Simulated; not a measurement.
CHAlGa at 11 levels of theory: results, times and hardware

CHAlGa has 4 atoms, and is taken here with a charge of +1 and with spin multiplicity 3, which need not be its ground state. A run at the CCSDT(Q)/cc-pVTZ level (121 basis functions) finished in 44 s, on one NVIDIA H100 GPU and 2 threads of an AMD EPYC 7R13 (Zen 3). Every run below took under a minute.

Neighbour distances: Ga–Al 2.65 Å, Al–C 1.94 Å, Ga–H 1.89 Å, Al–H 1.87 Å. Single points, run with an electronic-structure code.

Method          Basis                    Energy (hartree)  Correlation energy (hartree)  Wall time  Hardware                                            Notes
PBE             cc-pVTZ (121 functions)  −2205.06737       –                             7.0 s      1 × NVIDIA H100 + 2 threads, AMD EPYC 7R13 (Zen 3)  unrestricted
r²SCAN          cc-pVTZ (121 functions)  −2205.48411       –                             9.0 s      1 × NVIDIA H100 + 2 threads, AMD EPYC 7R13 (Zen 3)  unrestricted
HF              cc-pVTZ (121 functions)  −2203.26449       –                             33 s       1 thread, AMD EPYC 7R13 (Zen 3)                     unrestricted
B3LYP           cc-pVTZ (121 functions)  −2205.61719       –                             4.4 s      1 × NVIDIA H100 + 2 threads, AMD EPYC 7R13 (Zen 3)  unrestricted
PBE0            cc-pVTZ (121 functions)  −2205.12680       –                             5.5 s      1 × NVIDIA H100 + 2 threads, AMD EPYC 7R13 (Zen 3)  unrestricted
ωB97M-V         cc-pVTZ (121 functions)  −2205.40603       –                             8.0 s      1 × NVIDIA H100 + 2 threads, AMD EPYC 7R13 (Zen 3)  unrestricted
B2PLYP          cc-pVTZ (121 functions)  −2204.97587       –                             12 s       1 × NVIDIA H100 + 2 threads, AMD EPYC 7R13 (Zen 3)  20 frozen orbitals; unrestricted
RPA@PBE         cc-pVTZ (121 functions)  −2203.62349       −0.43476                      22 s       1 × NVIDIA H100 + 2 threads, AMD EPYC 7R13 (Zen 3)  20 frozen orbitals; unrestricted
SC-NEVPT2(8,7)  STO-3G (33 functions)    −2177.69606       –                             40 s       1 thread, Arm Neoverse V1                           frozen core; restricted open-shell; also forces
CCSD(T)         cc-pVTZ (121 functions)  −2203.48535       −0.22084                      13 s       1 × NVIDIA H100 + 2 threads, AMD EPYC 7R13 (Zen 3)  20 frozen orbitals; unrestricted
CCSDT(Q)        cc-pVTZ (121 functions)  −2203.49191       −0.22740                      44 s       1 × NVIDIA H100 + 2 threads, AMD EPYC 7R13 (Zen 3)  20 frozen orbitals; unrestricted

No ratio to PBE/cc-pVTZ is drawn for the higher levels, because of different hardware or settings or searches for a lower state. ⟨S²⟩ of the unrestricted determinant reaches 2.94, against 2.00 for a pure spin state. CCSDT(Q)/cc-pVTZ lies 6.56 millihartree below CCSD(T)/cc-pVTZ. The T1 diagnostic reaches 0.085, so coupled cluster is less dependable here than usual.

The CCSDT(Q)/cc-pVTZ run was launched with:
    dft run in.yaml --threads 2 --pin off --events-out ev --progress --plain --max-ram 24576MiB --backend cuda --devices 0, --max-vram 18GiB

Times are wall-clock times, each measured once on a shared host, where other jobs can slow it. Other jobs may have used the GPU too. The times of the program are those of a development build of December 2026. Unless noted, its times include a search for a lower state from other starts. The results hold for the settings shown, and need not be converged.
